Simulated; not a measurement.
# C10H10Cl2MoN: results and run times by method

C10H10Cl2MoN has 24 atoms, and is taken here with a charge of +1 and with spin multiplicity 5, which need not be its ground state. A run at the PBE0-D4/def2-TZVP level (515 basis functions) finished in 15 s, on one NVIDIA H100 GPU and 2 threads of an AMD EPYC 7R13 (Zen 3). Every run below took under a minute.

Neighbour distances include: Mo–Cl 2.38 Å, Mo–N 2.19 Å, Mo–C 2.33 to 2.35 Å, C–N 1.35 Å. Single points, run with an electronic-structure code. Settings: def2-TZVP (515 functions); unrestricted; no search from other starts; density fitting; core potential. Each one ran with one NVIDIA H100 GPU and 2 threads of an AMD EPYC 7R13 (Zen 3).
- PBE-D4 (started from an earlier run): 14 s; energy −1429.57969 hartree
- r²SCAN-D4 (started from an earlier run): 15 s; energy −1430.19848 hartree
- PBE0-D4: 15 s; energy −1429.63991 hartree

No ratio to PBE-D4 is drawn for r²SCAN-D4 or PBE0-D4, because of different settings or a start from an earlier run.

The PBE0-D4 run was launched with `dft run in.yaml --threads 2 --pin off --events-out ev --progress --plain --max-ram 32768MiB --backend cuda --devices 0, --max-vram 18GiB`.

Each time is the wall time of a single run on a host shared with other jobs, which makes it rough. Other jobs may have used the GPU too. The times of the program are those of a development build of December 2026. Results belong to these settings; their convergence is not shown here.
